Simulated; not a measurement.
# The cost of calculations on P2N3

P2N3 has 5 atoms, and is taken here with a charge of −1 and with spin multiplicity 1. A run at the MP2/def2-QZVPPD level (328 basis functions) finished in 19 s, on 4 threads of an Arm Neoverse N1. Every run below took under five minutes.

Neighbour distances: P–P 2.08 Å, P–N 1.69 Å, N–N 1.30 Å. Single points, run with an electronic-structure code. Hardware for each run: 4 threads of an Arm Neoverse N1.

| Method | Basis | Energy (hartree) | Correlation energy (hartree) | Wall time | Notes |
| --- | --- | --- | --- | --- | --- |
| LDA | def2-TZVPPD | −843.31546 | – | 1.5 s |  |
| PBE-D4 | def2-TZVPPD | −846.62720 | – | 2.5 s |  |
| r²SCAN-D4 | def2-TZVPPD | −846.96228 | – | 5.2 s |  |
| B3LYP-D4 | def2-TZVPPD | −847.13296 | – | 3.5 s |  |
| PBE0-D4 | def2-SVPD (108 functions) | −846.23896 | – | 1.4 s |  |
| ωB97M-V | def2-TZVPPD | −847.01206 | – | 10 s |  |
| B2PLYP | def2-TZVPPD | −846.73376 | – | 7.0 s | 13 frozen orbitals |
| MP2 | def2-QZVPPD (328 functions) | −845.90079 | −0.98333 | 19 s | 13 frozen orbitals |
| CCSD(T) | def2-TZVPPD | −845.86476 | −0.97354 | 83 s | 13 frozen orbitals |

On like hardware and at like settings, ωB97M-V/def2-TZVPPD took about 4.1 times as long as PBE-D4/def2-TZVPPD, B2PLYP/def2-TZVPPD about 2.8 times and CCSD(T)/def2-TZVPPD about 33 times. No ratio to PBE-D4/def2-TZVPPD is drawn for PBE0-D4/def2-SVPD or MP2/def2-QZVPPD, since the runs differ in settings.

The MP2/def2-QZVPPD run was launched with `dft run input.yaml --threads 4 --pin off --max-ram 10240MiB --backend cpu --events-out ev --progress --plain --runs-dir out`.

Each time is the wall time of a single run on a host shared with other jobs, which makes it rough. The times of the program are those of a development build of December 2026. Unless noted, its times include a search for a lower state from other starts. The results hold for the settings shown, and need not be converged.
